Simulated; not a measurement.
# C2H6F12OsP4 at 6 levels of theory: results, times and hardware

C2H6F12OsP4 has 25 atoms, and is taken here as neutral and with spin multiplicity 1. A run at the RPA@PBE/def2-SVP level (330 basis functions) finished in 11 s, on one NVIDIA H100 GPU and 2 threads of an AMD EPYC 7R13 (Zen 3), building on an earlier run. Every run below took under a minute.

Neighbour distances: Os–P 2.24 to 2.25 Å, Os–C 2.27 Å, P–F 1.59 Å, C–H 1.10 Å. Single points, computed with an electronic-structure code. Settings: no search from other starts; core potential; started from an earlier run. Each run used one NVIDIA H100 GPU and 2 threads of an AMD EPYC 7R13 (Zen 3).

| Method | Basis | Energy (hartree) | Correlation energy (hartree) | HOMO–LUMO gap (eV) | Wall time | Notes |
| --- | --- | --- | --- | --- | --- | --- |
| PBE-D4 | def2-SVP (330 functions) | −2731.33148 | – | 4.26 | 6.5 s |  |
| r²SCAN-D4 | def2-TZVP (658 functions) | −2734.72106 | – | 4.84 | 8.5 s | density fitting |
| B3LYP-D4 | def2-TZVP (658 functions) | −2735.40057 | – | 5.94 | 9.5 s | density fitting |
| PBE0-D4 | def2-SVP (330 functions) | −2731.36776 | – | 6.36 | 7.5 s |  |
| MP2 | def2-SVP (330 functions) | −2727.69475 | −3.51720 | – | 4.9 s | 34 frozen orbitals |
| RPA@PBE | def2-SVP (330 functions) | −2728.98287 | −5.04347 | – | 11 s | 34 frozen orbitals |

No ratio to PBE-D4/def2-SVP is drawn for the higher levels, because of different settings or a start from an earlier run.

The RPA@PBE/def2-SVP run was launched with `dft run in.yaml --threads 2 --pin off --events-out ev --progress --plain --max-ram 32768MiB --backend cuda --devices 0, --max-vram 18GiB`.

Times are wall-clock times, each measured once on a shared host, where other jobs can slow it. Other jobs may have used the GPU too. The program was a development build of December 2026, and later builds may differ in speed. The results hold for the settings shown, and need not be converged.
